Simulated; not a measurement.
# Timings for C6Ge: PBE, B3LYP and more

C6Ge (SMILES [C]=C=C=C=C=[C]=[Ge]) has 7 atoms, and is taken here as neutral and with spin multiplicity 1. A geometry optimisation at the B3LYP-D4/def2-TZVPP level (234 basis functions) finished in 10 s, on 4 threads of an AMD EPYC 9R45 (Zen 5). Every run below took under a minute.

Neighbour distances at the start: Ge–C 1.81 Å, C–C 1.28 to 1.31 Å. Geometry optimisations, run with an electronic-structure code.
- PBE-D4 (def2-SVP, 116 functions): 3.2 s on 4 threads of an Arm Neoverse V2; energy −2304.36112 hartree, dipole 8.14 D
- r²SCAN-D4 (def2-TZVPP, 234 functions): 9.0 s on 4 threads of an AMD EPYC 9R45 (Zen 5); energy −2305.30759 hartree, dipole 8.46 D
- HF (def2-SVP, 116 functions): 9.1 s on 4 threads of an Arm Neoverse V2; energy −2301.82993 hartree, dipole 11.72 D
- B3LYP-D4 (def2-TZVPP, 234 functions): 10 s on 4 threads of an AMD EPYC 9R45 (Zen 5); energy −2305.51038 hartree, dipole 9.21 D
- PBE0-D4 (def2-TZVPP, 234 functions): 47 s on 4 threads of an Arm Neoverse N1; energy −2304.89595 hartree, dipole 9.30 D

No ratio to PBE-D4/def2-SVP is drawn for r²SCAN-D4/def2-TZVPP, B3LYP-D4/def2-TZVPP or PBE0-D4/def2-TZVPP, since the runs differ in hardware and settings.

The B3LYP-D4/def2-TZVPP run was launched with `dft run input.yaml --threads 4 --pin off --max-ram 10240MiB --backend cpu --events-out ev --progress --plain --runs-dir out`.

Each time is the wall time of a single run on a host shared with other jobs, which makes it rough. The program was a development build of December 2026, and later builds may differ in speed. Unless noted, its times include a search for a lower state from other starts. Results belong to these settings; their convergence is not shown here.
